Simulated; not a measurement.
# How long does CCSDT(Q) take for BSiHO?

BSiHO has 4 atoms, and is taken here with a charge of +1 and with spin multiplicity 2. A run at the CCSDT(Q)/cc-pVTZ level (108 basis functions) took 62 s, on one NVIDIA H100 GPU and 2 threads of an AMD EPYC 7R13 (Zen 3). Every run below took under five minutes.

Neighbour distances: Si–O 1.52 Å, B–Si 2.03 Å, B–H 1.20 Å. Single points, run with an electronic-structure code. Settings: cc-pVTZ (108 functions).

| Method | Energy (hartree) | Correlation energy (hartree) | Wall time | Hardware | Notes |
| --- | --- | --- | --- | --- | --- |
| BLYP | −389.76305 | – | 2.5 s | 1 × NVIDIA H100 + 2 threads, AMD EPYC 7R13 (Zen 3) | unrestricted |
| PBE | −389.50169 | – | 2.8 s | 1 × NVIDIA H100 + 2 threads, AMD EPYC 7R13 (Zen 3) | unrestricted |
| r²SCAN | −389.68458 | – | 3.4 s | 1 × NVIDIA H100 + 2 threads, AMD EPYC 7R13 (Zen 3) | unrestricted |
| HF | −388.69259 | – | 9.0 s | 1 thread, AMD EPYC 7R13 (Zen 3) | unrestricted |
| B3LYP | −389.78528 | – | 6.5 s | 1 × NVIDIA H100 + 2 threads, AMD EPYC 7R13 (Zen 3) | unrestricted |
| PBE0 | −389.51720 | – | 4.7 s | 1 × NVIDIA H100 + 2 threads, AMD EPYC 7R13 (Zen 3) | unrestricted |
| ωB97M-V | −389.70767 | – | 7.0 s | 1 × NVIDIA H100 + 2 threads, AMD EPYC 7R13 (Zen 3) | unrestricted |
| B2PLYP | −389.57636 | – | 4.1 s | 1 × NVIDIA H100 + 2 threads, AMD EPYC 7R13 (Zen 3) | 7 frozen orbitals; unrestricted |
| RPA@PBE | −389.32143 | −0.68319 | 6.0 s | 1 × NVIDIA H100 + 2 threads, AMD EPYC 7R13 (Zen 3) | 7 frozen orbitals; unrestricted |
| CCSD(T) | −389.12076 | −0.44199 | 12 s | 1 × NVIDIA H100 + 2 threads, AMD EPYC 7R13 (Zen 3) | 7 frozen orbitals; restricted open-shell |
| CCSDT(Q) | −389.12333 | −0.44456 | 62 s | 1 × NVIDIA H100 + 2 threads, AMD EPYC 7R13 (Zen 3) | 7 frozen orbitals; restricted open-shell |

No ratio to PBE is drawn for the higher levels, because of different settings or searches for a lower state. ⟨S²⟩ of the unrestricted determinant reaches 1.24, against 0.75 for a pure spin state. CCSDT(Q) lies 2.57 millihartree below CCSD(T).

The CCSDT(Q) run was launched with `dft run in.yaml --threads 2 --pin off --events-out ev --progress --plain --max-ram 24576MiB --backend cuda --devices 0, --max-vram 18GiB`.

Each time is the wall time of a single run on a shared host, where other jobs can slow it. Other jobs may have used the GPU too. The times of the program are those of a development build of December 2026. Unless noted, its times include a search for a lower state from other starts. The results hold for the settings shown, and need not be converged.
